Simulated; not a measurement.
# How long does CCSD(T) take for CH7BGeOSi?

CH7BGeOSi (SMILES [BH2][GeH2][SiH2]C=O) has 12 atoms, and is taken here as neutral and with spin multiplicity 1. A run at the CCSD(T)/def2-SVP level (127 basis functions) took 22 s, on 2 threads of an Intel Xeon Platinum 8375C (Ice Lake). Every run below took under a minute.

Neighbour distances include: Ge–Si 2.41 Å, B–Ge 2.03 Å, Si–C 1.96 Å, C–O 1.21 Å. Single points, computed with an electronic-structure code. Each one ran with 2 threads of an Intel Xeon Platinum 8375C (Ice Lake).
- MP2 (def2-TZVPP, 281 functions; 17 frozen orbitals): 14 s; energy −2506.66527 hartree, correlation energy −0.87012 hartree
- CCSD(T) (def2-SVP, 127 functions; 17 frozen orbitals): 22 s; energy −2506.06629 hartree, correlation energy −0.80245 hartree

No ratio is drawn from the two times, since the runs differ in settings.

Another geometry was used too. Neighbour distances include: Ge–Si 2.34 Å, B–Ge 2.01 Å, Si–C 1.92 Å, C–O 1.20 Å. Single point, run with an electronic-structure code. Settings: def2-SVP (127 functions); no search from other starts. r²SCAN-D4 took 3.0 s on 2 threads of an Intel Xeon Platinum 8375C (Ice Lake). Result: energy −2508.23764 hartree, HOMO–LUMO gap 2.61 eV.

The CCSD(T)/def2-SVP run was launched with `dft run input.yaml --threads 2 --pin off --max-ram 5220MiB --events-out events.jsonl --progress --plain --runs-dir runs`.

Times are wall-clock times, each measured once on a shared host, where other jobs can slow it. The program was a development build of December 2026, and later builds may differ in speed. Unless noted, its times include a search for a lower state from other starts. Results belong to these settings; their convergence is not shown here.
